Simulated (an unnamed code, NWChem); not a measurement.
# How long does CCSD(T) take for C4H3F3?

C4H3F3 (SMILES FC1=CC(F)(F)C1) has 10 atoms, and is taken here as neutral and with spin multiplicity 1. A run at the CCSD(T)/def2-SVP level (113 basis functions) took 38 s in the unnamed code, on 2 threads of an Arm Neoverse N1.

Neighbour distances: C–F 1.31 to 1.35 Å, C–C 1.33 to 1.55 Å, C–H 1.08 to 1.09 Å. Single points, computed with NWChem 7.2.2 or 7.3.0.
- SVWN5 (6-31G*, 104 functions; density fitting with weigend coulomb fitting): energy −450.38206 hartree, dipole 1.22 D
- HF (3-21G, 69 functions; also forces): energy −449.00380 hartree, HOMO–LUMO gap 14.99 eV, dipole 1.44 D
- B3LYP (6-31G*, 111 functions; Cartesian functions; also forces): energy −453.68439 hartree, HOMO–LUMO gap 7.58 eV, dipole 1.23 D
- MP2 (6-31G, 69 functions; 7 frozen orbitals; also forces): energy −452.01707 hartree, correlation energy −0.70357 hartree

No ratio to SVWN5/6-31G* is drawn for B3LYP/6-31G* or MP2/6-31G, since the runs differ in hardware and settings.

Another geometry was used too. Neighbour distances: C–F 1.31 to 1.36 Å, C–C 1.34 to 1.56 Å, C–H 1.09 to 1.10 Å. Single points, run with the unnamed code. Each run used 2 threads of an Arm Neoverse N1.
- MP2 (def2-TZVPP, 259 functions; 7 frozen orbitals): 13 s; energy −453.03412 hartree, correlation energy −1.36967 hartree
- CCSD(T) (def2-SVP, 113 functions; 7 frozen orbitals): 38 s; energy −452.24706 hartree, correlation energy −1.13213 hartree

No cost ratio is given, since the runs differ in settings.

The CCSD(T)/def2-SVP run was launched with `dft run input.yaml --threads 2 --pin off --max-ram 4350MiB --events-out events.jsonl --progress --plain --runs-dir runs`.

Each time is the wall time of a single run, in some cases on a host shared with other jobs. The unnamed code was a development build of December 2026, and later builds may differ in speed. Unless noted, its times include a search for a lower state from other starts. Results belong to these settings; their convergence is not shown here.
